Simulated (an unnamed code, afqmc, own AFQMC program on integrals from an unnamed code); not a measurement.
# How long does CCSDT(Q) take for BHO?

BHO has 3 atoms, and is taken here as neutral and with spin multiplicity 3, which need not be its ground state. A run at the CCSDT(Q)/def2-TZVP level (68 basis functions) needed 9.0 s in the unnamed code, on one NVIDIA H100 GPU and 1 thread of an AMD EPYC 7R13 (Zen 3).

Neighbour distances: B–O 1.27 Å, O–H 0.95 Å. Single points, run with the unnamed code.

| Method | Basis | Energy (hartree) | Correlation energy (hartree) | Wall time | Hardware | Notes |
| --- | --- | --- | --- | --- | --- | --- |
| LDA | cc-pVDZ (33 functions) | −99.66216 | – | 0.60 s | 1 thread, Arm Neoverse V1 | unrestricted |
| PBE | cc-pVDZ (33 functions) | −100.37568 | – | 1.4 s | 1 thread, Arm Neoverse V1 | unrestricted |
| B97M-V | cc-pVDZ (33 functions) | −100.47458 | – | 3.3 s | 1 thread, Arm Neoverse V1 | unrestricted |
| r²SCAN | cc-pVDZ (33 functions) | −100.44978 | – | 1.7 s | 1 thread, Arm Neoverse V1 | unrestricted |
| HF | cc-pVDZ (33 functions) | −99.99411 | – | 0.18 s | 1 thread, Arm Neoverse V1 | unrestricted |
| B3LYP | cc-pVDZ (33 functions) | −100.49942 | – | 0.66 s | 1 thread, Arm Neoverse V1 | unrestricted |
| PBE0 | cc-pVDZ (33 functions) | −100.38311 | – | 0.60 s | 1 thread, Arm Neoverse V1 | unrestricted |
| ωB97M-V | cc-pVDZ (33 functions) | −100.45577 | – | 2.9 s | 1 thread, Arm Neoverse V1 | unrestricted |
| B2PLYP | cc-pVDZ (33 functions) | −100.40271 | – | 0.72 s | 1 thread, Arm Neoverse V1 | 2 frozen orbitals; unrestricted |
| MP2 | def2-mTZVP (46 functions) | −100.26185 | −0.23565 | 0.39 s | 1 thread, AMD EPYC 7B13 (Zen 3) | 2 frozen orbitals; unrestricted |
| RPA@PBE | cc-pVDZ (33 functions) | −100.34244 | −0.36185 | 1.9 s | 1 thread, Arm Neoverse V1 | 2 frozen orbitals; unrestricted |
| SC-NEVPT2(4,8) | 6-31G (20 functions) | −100.15670 | – | 1.3 s | 1 thread, AMD EPYC 7B13 (Zen 3) | frozen core; restricted open-shell; scalar-relativistic |
| BCCD | cc-pVDZ (33 functions) | −100.22717 | −0.23307 | 0.78 s | 1 thread, Arm Neoverse V1 | 2 frozen orbitals; unrestricted |
| CCSD(T) | cc-pVDZ (33 functions) | −100.23309 | −0.23898 | 0.84 s | 1 thread, Arm Neoverse V1 | 2 frozen orbitals; unrestricted |
| CCSD(T) | def2-QZVPP (144 functions) | −100.36804 | −0.32428 | 13 s | 4 threads, Arm Neoverse V1 | 2 frozen orbitals; unrestricted |
| CCSDT(Q) | cc-pVDZ (33 functions) | −100.23411 | −0.24000 | 8.0 s | 1 thread, Arm Neoverse V1 | 2 frozen orbitals; unrestricted |
| CCSDTQ | 6-31G (20 functions) | −100.10332 | −0.15003 | 42 s | 1 thread, AMD EPYC 7B13 (Zen 3) | 2 frozen orbitals; unrestricted |

No ratio to PBE/cc-pVDZ is drawn for the higher levels, because of different hardware or settings or searches for a lower state. CCSDT(Q)/cc-pVDZ lies 1.02 millihartree below CCSD(T)/cc-pVDZ.

Another geometry was used too. Neighbour distances: B–O 1.34 Å, O–H 0.97 Å. Single point, computed with afqmc (an in-house AFQMC program). Settings: def2-TZVP (68 functions); unrestricted; 10 correlated electrons; integrals made beforehand; AFQMC/CISD (phaseless, with the CISD trial state; statistical error 0.14 millihartree). Result: energy −100.37052 hartree.

The geometry is the same as just above. Single points, run with the unnamed code. Settings: unrestricted.

| Method | Basis | Energy (hartree) | Correlation energy (hartree) | Wall time | Hardware | Notes |
| --- | --- | --- | --- | --- | --- | --- |
| PBE | def2-TZVP (68 functions) | −100.45141 | – | 1.5 s | 1 thread, AMD EPYC 7R13 (Zen 3) |  |
| CCSD(T) | def2-TZVPP (76 functions) | −100.37400 | −0.30494 | 9.0 s | 1 × NVIDIA H100 + 1 thread, AMD EPYC 7R13 (Zen 3) | 2 frozen orbitals |
| CCSDT(Q) | def2-TZVP (68 functions) | −100.37047 | −0.30290 | 9.0 s | 1 × NVIDIA H100 + 1 thread, AMD EPYC 7R13 (Zen 3) | 2 frozen orbitals |

No ratio to PBE/def2-TZVP is drawn for CCSD(T)/def2-TZVPP or CCSDT(Q)/def2-TZVP, since the runs differ in hardware or settings.

Neighbour distances at the start: B–O 1.30 Å, O–H 0.95 Å. Geometry optimisation, run with the unnamed code. Settings: def2-SVP (33 functions); unrestricted. PBE0 took 12 s on one NVIDIA H100 GPU and 1 thread of an AMD EPYC 7R13 (Zen 3). Result: energy −100.33818 hartree, dipole 1.67 D.

The CCSDT(Q)/def2-TZVP run was launched with `dft run in.yaml --threads 1 --pin off --events-out ev --progress --plain --max-ram 24576MiB --backend cuda --devices 0, --max-vram 18GiB`.

Times are wall-clock times, each measured once on a host shared with other jobs, which makes it rough. Other jobs may have used the GPU too. The times of the unnamed code are those of a development build of December 2026. Unless noted, its times include a search for a lower state from other starts. The results hold for the settings shown, and need not be converged.
